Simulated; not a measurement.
# Timings for CHAlBF: HF and r²SCAN

CHAlBF (SMILES B#[C][AlH][F]) has 5 atoms, and is taken here as neutral and with spin multiplicity 1. A run at the r²SCAN-D4/def2-SVP level (65 basis functions) took 6.3 s, on 1 thread of an AMD EPYC (Zen 3). Every run below took under ten seconds.

Neighbour distances: Al–F 1.65 Å, Al–C 1.91 Å, B–C 1.31 Å, Al–H 1.52 Å. Single points, computed with an electronic-structure code. Each run used 1 thread of an AMD EPYC (Zen 3).

| Method | Basis | Energy (hartree) | Wall time | Notes |
| --- | --- | --- | --- | --- |
| r²SCAN-D4 | def2-SVP (65 functions) | −405.33842 | 6.3 s | no search from other starts |
| HF | STO-3G (25 functions) | −399.14540 | 1.5 s |  |

No cost ratio is given, since the runs differ in settings. A busy host probably lengthened the run of r²SCAN-D4/def2-SVP.

The r²SCAN-D4/def2-SVP run was launched with `dft run input.yaml --threads 1 --pin off --max-ram 2610MiB --events-out events.jsonl --progress --plain --runs-dir runs`.

Each time is the wall time of a single run on a shared host, where other jobs can slow it. The times of the program are those of a development build of December 2026. Unless noted, its times include a search for a lower state from other starts. Results belong to these settings; their convergence is not shown here.
